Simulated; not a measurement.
# Timings for C3H9LiSi: HF and r²SCAN

C3H9LiSi has 14 atoms, and is taken here as neutral and with spin multiplicity 1. A run at the r²SCAN-D4/def2-SVP level (114 basis functions) took 6.3 s, on 2 threads of an Intel Xeon at 2.5 GHz (Skylake/Cascade Lake). Every run below took under ten seconds.

Neighbour distances include: Si–C 1.91 Å, Li–Si 2.52 Å, C–C 1.52 Å, Li–C 2.35 to 2.42 Å. Single points, run with an electronic-structure code. Each one ran with 2 threads of an Intel Xeon at 2.5 GHz (Skylake/Cascade Lake).

| Method | Basis | Energy (hartree) | Wall time | Notes |
| --- | --- | --- | --- | --- |
| r²SCAN-D4 | def2-SVP (114 functions) | −416.32221 | 6.3 s | no search from other starts |
| HF | STO-3G (38 functions) | −410.31692 | 0.71 s |  |

No ratio is drawn from the two times, since the runs differ in settings.

The r²SCAN-D4/def2-SVP run was launched with `dft run input.yaml --threads 2 --pin off --max-ram 4350MiB --events-out events.jsonl --progress --plain --runs-dir runs`.

Each time is the wall time of a single run on a shared host, where other jobs can slow it. The program was a development build of December 2026, and later builds may differ in speed. Unless noted, its times include a search for a lower state from other starts. The results hold for the settings shown, and need not be converged.
